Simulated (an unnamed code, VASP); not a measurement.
# What PBE and HSE06 cost for CmPt2

The system is a crystal of composition CmPt2. A run at the HSE06 level (6 atoms, 6×6×6 k mesh) finished in 3.6 min in the unnamed code, on 4 threads of an Arm Neoverse V1, building on an earlier run.

Cell: 6 atoms, space group Fd-3m, edges of 5.491 Å, angles of 60°, 19.51 Å³ per atom. Single points with forces, stress and populations, computed with the unnamed code. Settings: plane waves to 420 eV with PAW; a 6×6×6 k mesh. Hardware for each run: 4 threads of an Arm Neoverse V1.
- PBE+U (U = 2 eV on Cm; no spin polarisation): 8.3 s; no gap, pressure −2.1 GPa
- HSE06 (spin-polarised; started from an earlier run; also fields on a grid): 3.6 min; no gap, pressure −3.7 GPa, net moment 14.25 μB

No cost ratio is given, since the runs differ in settings.

Another cell: 6 atoms, space group Fd-3m, edges of 5.392 Å, angles of 60°, 18.47 Å³ per atom. Single points, computed with VASP 6.6.1. Settings: no spin polarisation. Each one ran with 1 MPI rank on an Intel Xeon.
- LDA+U (plane waves to 500 eV with PAW (Cm, Pt); 5×5×5 mesh; U = 3.3 eV on Cm): no gap, pressure −5.4 GPa
- r²SCAN+U (plane waves to 800 eV with PAW (Cm, Pt); 4×4×4 mesh; U = 1.8 eV on Cm): no gap, pressure 2.2 GPa

r²SCAN+U includes a first step with PBE.

The HSE06 run was launched with `dft run input.yaml --threads 4 --pin off --max-ram 8192MiB --backend cpu --events-out ev --progress --plain --runs-dir out`.

Each time is the wall time of a single run on a host shared with other jobs, which makes it rough. The unnamed code was a development build of December 2026, and later builds may differ in speed. With spin, its times can include a search for a lower state. Some runs may not have reached the lowest state. The results hold for the settings shown, and need not be converged.
